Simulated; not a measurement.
# Timings for C4H9BrOSi: HF and r²SCAN

C4H9BrOSi (SMILES CC(C)=C(Br)O[SiH3]) has 16 atoms, and is taken here as neutral and with spin multiplicity 1. A run at the r²SCAN-D4/def2-SVP level (165 basis functions) needed 2.8 s, on 4 threads of an Arm Neoverse V1. Every run below took under ten seconds.

Neighbour distances include: C–Br 1.93 Å, Si–O 1.64 Å, C–O 1.33 Å, C–C 1.33 to 1.50 Å. Single points, run with an electronic-structure code. Each run used 4 threads of an Arm Neoverse V1.
- r²SCAN-D4 (def2-SVP, 165 functions; no search from other starts): 2.8 s; energy −3095.97594 hartree
- HF (STO-3G, 61 functions): 0.32 s; energy −3058.97580 hartree

No cost ratio is given, since the runs differ in settings.

The r²SCAN-D4/def2-SVP run was launched with `dft run input.yaml --threads 4 --pin off --max-ram 7830MiB --events-out events.jsonl --progress --plain --runs-dir runs`.

Each time is the wall time of a single run on a shared host, where other jobs can slow it. The program was a development build of December 2026, and later builds may differ in speed. Unless noted, its times include a search for a lower state from other starts. The results hold for the settings shown, and need not be converged.
